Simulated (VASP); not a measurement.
The cost of calculations on RuN2

The system is a crystal of composition RuN2. A run at the r²SCAN level (6 atoms, 6×5×8 k mesh) needed 3.6 min in VASP, with 1 MPI rank on an AMD EPYC 9R14 (Zen 4). Every run below took under five minutes.

Cell: 6 atoms, space group Pnnm, edges of 4.113, 4.931 and 2.717 Å, angles of 90°, 9.19 Å³ per atom. Single points with forces and stress, run with VASP 6.6.1. Settings: no spin polarisation.

Method  Basis                   k mesh  Gap (eV)  Pressure (GPa)  Largest force (eV/Å)  Wall time  Hardware                                               Notes
PBE     PAW (N, Ru_pv), 520 eV  7×6×10  none      −2.5            0.156                 2.5 min    1 MPI rank, Intel Xeon Platinum 8259CL (Cascade Lake)  also fields on a grid
PBEsol  PAW (N, Ru_pv), 600 eV  8×6×11  none      −12.8           0.262                 3.1 min    1 MPI rank, Intel Xeon (Emerald Rapids)
r²SCAN  PAW (N, Ru_pv), 520 eV  6×5×8   none      −6.7            0.155                 3.6 min    1 MPI rank, AMD EPYC 9R14 (Zen 4)

No ratio to PBE is drawn for r²SCAN, since the runs differ in hardware and settings. The time of r²SCAN includes a first step with PBE, which took 48 s.

Each step of the r²SCAN run was launched with:
    mpirun -np 1 vasp_std > vasp.out

Each time is the wall time of a single run on a shared host, where other jobs can slow it. The results hold for the settings shown, and need not be converged.
